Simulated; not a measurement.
# What PBE and PBE0 cost for SiTe2

SiTe2 has 3 atoms, and is taken here as neutral and with spin multiplicity 3, which need not be its ground state. A run at the PBE0-D4/def2-TZVPD level (161 basis functions) took 10 s, on 4 threads of an Arm Neoverse V2.

Neighbour distances: Si–Te 2.38 Å. Single points, computed with an electronic-structure code. Settings: def2-TZVPD (161 functions); unrestricted; no search from other starts; core potential. Each run used 4 threads of an Arm Neoverse V2.

| Method | Energy (hartree) | Wall time | Notes |
| --- | --- | --- | --- |
| PBE-D4 | −825.41138 | 3.2 s | started from an earlier run |
| r²SCAN-D4 | −825.74545 | 7.5 s | started from an earlier run |
| PBE0-D4 | −825.46172 | 10 s |  |

No ratio to PBE-D4 is drawn for r²SCAN-D4 or PBE0-D4, because of different settings or a start from an earlier run.

The PBE0-D4 run was launched with `dft run in.yaml --threads 4 --pin off --events-out ev --progress --plain --max-ram 3916MiB`.

Each time is the wall time of a single run on a host shared with other jobs, which makes it rough. The program was a development build of December 2026, and later builds may differ in speed. The results hold for the settings shown, and need not be converged.
